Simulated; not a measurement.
What HF and r²SCAN cost for SnSiH4O

SnSiH4O has 7 atoms, and is taken here as neutral and with spin multiplicity 1. A run at the r²SCAN-D4/def2-SVP level (78 basis functions) finished in 2.5 s, on 1 thread of an Arm Neoverse V1. Every run below took under ten seconds.

Neighbour distances include: Sn–Si 2.76 Å, Sn–O 2.39 Å, Si–O 1.78 Å, Si–H 1.49 to 1.50 Å. No bond of normal length joins SnSiH3O and H, which come within 2.16 Å. Single points, computed with an electronic-structure code. Each one ran with 1 thread of an Arm Neoverse V1.

Method     Basis                    Energy (hartree)  Wall time  Notes
r²SCAN-D4  def2-SVP (78 functions)  −581.19197        2.5 s      no search from other starts; core potential
HF         STO-3G (45 functions)    −6324.85368       0.66 s

No ratio is drawn from the two times, since the runs differ in settings.

The r²SCAN-D4/def2-SVP run was launched with:
    dft run input.yaml --threads 1 --pin off --max-ram 2610MiB --events-out events.jsonl --progress --plain --runs-dir runs

Each time is the wall time of a single run on a host shared with other jobs, which makes it rough. The program was a development build of December 2026, and later builds may differ in speed. Unless noted, its times include a search for a lower state from other starts. The results hold for the settings shown, and need not be converged.
